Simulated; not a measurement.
AsHSe at 10 levels of theory: results, times and hardware

AsHSe has 3 atoms, and is taken here as neutral and with spin multiplicity 1. A run at the CCSD(T)/def2-QZVPP level (208 basis functions) took 31 s, on 1 thread of an Arm Neoverse V2. Every run below took under five minutes.

Neighbour distances: As–Se 2.18 Å, As–H 1.54 Å. Single points, computed with an electronic-structure code. Settings: def2-QZVPP (208 functions). Each run used 1 thread of an Arm Neoverse V2.

Method   Energy (hartree)  Correlation energy (hartree)  Wall time  Notes
BLYP     −4638.22811       –                             26 s       unrestricted
PBE      −4637.43985       –                             24 s       unrestricted
B97M-V   −4637.26912       –                             99 s       unrestricted
r²SCAN   −4638.10443       –                             60 s       unrestricted
HF       −4634.72371       –                             66 s       unrestricted
B3LYP    −4638.20939       –                             19 s       unrestricted
PBE0     −4637.56898       –                             22 s       unrestricted
ωB97M-V  −4637.85866       –                             1.9 min    unrestricted
B2PLYP   −4637.30296       –                             76 s       28 frozen orbitals; unrestricted
CCSD(T)  −4635.06052       −0.34669                      31 s       28 frozen orbitals

No ratio to PBE is drawn for the higher levels, because of different settings or searches for a lower state. ⟨S²⟩ of the unrestricted determinant reaches 0.58, against 0.00 for a pure spin state.

The CCSD(T) run was launched with:
    dft run in.yaml --threads 1 --pin off --events-out ev --progress --plain --max-ram 2393MiB

Each time is the wall time of a single run on a shared host, where other jobs can slow it. The program was a development build of December 2026, and later builds may differ in speed. Unless noted, its times include a search for a lower state from other starts. The results hold for the settings shown, and need not be converged.
